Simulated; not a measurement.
CH3AlOS at 8 levels of theory: results, times and hardware

CH3AlOS has 7 atoms, and is taken here with a charge of +1 and with spin multiplicity 2. A run at the CCSD(T)/def2-TZVPP level (188 basis functions) took 3.2 min, on 2 threads of an Intel Xeon 6975P-C (Granite Rapids). Every run below took under five minutes.

Neighbour distances include: Al–S 2.38 Å, C–S 1.68 Å, Al–O 1.90 Å, Al–C 2.41 Å. Single points, computed with an electronic-structure code. Settings: unrestricted. Hardware for each run: 2 threads of an Intel Xeon 6975P-C (Granite Rapids).

Method     Basis                       Energy (hartree)  Correlation energy (hartree)  Wall time  Notes
PBE-D4     def2-TZVPP (188 functions)  −755.07295        –                             10 s
r²SCAN-D4  def2-TZVPP (188 functions)  −755.38783        –                             18 s
B3LYP-D4   def2-TZVPP (188 functions)  −755.54367        –                             14 s
PBE0-D4    def2-TZVPP (188 functions)  −755.11434        –                             6.5 s
ωB97M-V    def2-TZVPP (188 functions)  −755.40827        –                             23 s
B2PLYP     def2-TZVPP (188 functions)  −755.15857        –                             14 s       12 frozen orbitals
MP2        def2-QZVPP (344 functions)  −754.34974        −0.62844                      69 s       12 frozen orbitals
CCSD(T)    def2-TZVPP (188 functions)  −754.35956        −0.66215                      3.2 min    12 frozen orbitals

No ratio to PBE-D4/def2-TZVPP is drawn for the higher levels, because of different settings or searches for a lower state. ⟨S²⟩ of the unrestricted determinant reaches 0.94, against 0.75 for a pure spin state.

The CCSD(T)/def2-TZVPP run was launched with:
    dft run in.yaml --threads 2 --pin off --events-out ev --progress --plain --max-ram 4352MiB

Each time is the wall time of a single run on a host shared with other jobs, which makes it rough. The program was a development build of December 2026, and later builds may differ in speed. Unless noted, its times include a search for a lower state from other starts. Results belong to these settings; their convergence is not shown here.
